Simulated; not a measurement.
How long does MP2 take for C2HCl3Zr?

C2HCl3Zr has 7 atoms, and is taken here with a charge of +1 and with spin multiplicity 2. A run at the MP2/def2-SVP level took 3.7 min, on 1 thread of an Arm Neoverse N1. Every run below took under five minutes.

Neighbour distances: Zr–Cl 2.33 Å, Zr–C 2.15 Å, C–C 1.23 Å, C–H 1.08 Å. Single point with forces, run with an electronic-structure code. Settings: def2-SVP; unrestricted; core potential. PBE0-D4 took 3.6 min on 1 thread of an Arm Neoverse V2. Result: energy −1503.21149 hartree.

Another geometry was used too. Neighbour distances: Zr–Cl 2.32 Å, Zr–C 2.15 Å, C–C 1.25 Å, C–H 1.08 Å. Single point with forces, computed with an electronic-structure code. Settings: def2-SVP; unrestricted; core potential. MP2 took 3.7 min on 1 thread of an Arm Neoverse N1. Result: energy −1501.53693 hartree, correlation energy −0.83931 hartree.

The MP2 run was launched with:
    dft run input.yaml --threads 1 --pin off --max-ram 2560MiB --backend cpu --events-out ev --progress --plain --runs-dir out

Times are wall-clock times, each measured once on a host shared with other jobs, which makes it rough. The program was a development build of December 2026, and later builds may differ in speed. Unless noted, its times include a search for a lower state from other starts. The results hold for the settings shown, and need not be converged.
